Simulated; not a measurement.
# BSiNH3F at 8 levels of theory: results, times and hardware

BSiNH3F has 7 atoms, and is taken here with a charge of +1 and with spin multiplicity 2. A run at the CCSD(T)/def2-TZVPP level (177 basis functions) finished in 2.9 min, on 2 threads of an Arm Neoverse V1. Every run below took under five minutes.

Neighbour distances include: Si–N 1.77 Å, B–Si 1.92 Å, B–F 1.32 Å, B–N 1.38 Å. Single points, run with an electronic-structure code. Settings: unrestricted. Each run used 2 threads of an Arm Neoverse V1.

| Method | Basis | Energy (hartree) | Correlation energy (hartree) | Wall time | Notes |
| --- | --- | --- | --- | --- | --- |
| PBE-D4 | def2-TZVPP (177 functions) | −470.18846 | – | 5.5 s |  |
| r²SCAN-D4 | def2-TZVPP (177 functions) | −470.42174 | – | 11 s |  |
| B3LYP-D4 | def2-TZVPP (177 functions) | −470.56186 | – | 7.0 s |  |
| PBE0-D4 | def2-TZVPP (177 functions) | −470.21780 | – | 6.0 s |  |
| ωB97M-V | def2-TZVPP (177 functions) | −470.45011 | – | 26 s |  |
| B2PLYP | def2-TZVPP (177 functions) | −470.29036 | – | 20 s | 8 frozen orbitals |
| MP2 | def2-QZVPP (331 functions) | −469.77492 | −0.68574 | 47 s | 8 frozen orbitals |
| CCSD(T) | def2-TZVPP (177 functions) | −469.75537 | −0.68371 | 2.9 min | 8 frozen orbitals |

No ratio to PBE-D4/def2-TZVPP is drawn for the higher levels, because of different settings or searches for a lower state.

The CCSD(T)/def2-TZVPP run was launched with `dft run in.yaml --threads 2 --pin off --events-out ev --progress --plain --max-ram 4352MiB`.

Each time is the wall time of a single run on a shared host, where other jobs can slow it. The times of the program are those of a development build of December 2026. Unless noted, its times include a search for a lower state from other starts. The results hold for the settings shown, and need not be converged.
